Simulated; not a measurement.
# C4H7ClOSi: results and run times by method

C4H7ClOSi (SMILES O[SiH2]C1=C(Cl)CC1) has 14 atoms, and is taken here as neutral and with spin multiplicity 1. A run at the r²SCAN-D4/def2-SVP level (141 basis functions) needed 2.0 s, on 4 threads of an Arm Neoverse V1. Every run below took under ten seconds.

Neighbour distances include: C–Cl 1.71 Å, Si–O 1.62 Å, Si–C 1.87 Å, C–C 1.34 to 1.55 Å. Single points, run with an electronic-structure code. Each one ran with 4 threads of an Arm Neoverse V1.
- r²SCAN-D4 (def2-SVP, 141 functions; no search from other starts): 2.0 s; energy −980.94991 hartree
- HF (STO-3G, 50 functions): 0.20 s; energy −967.68859 hartree

No ratio is drawn from the two times, since the runs differ in settings.

The r²SCAN-D4/def2-SVP run was launched with `dft run input.yaml --threads 4 --pin off --max-ram 7830MiB --events-out events.jsonl --progress --plain --runs-dir runs`.

Times are wall-clock times, each measured once on a host shared with other jobs, which makes it rough. The times of the program are those of a development build of December 2026. Unless noted, its times include a search for a lower state from other starts. Results belong to these settings; their convergence is not shown here.
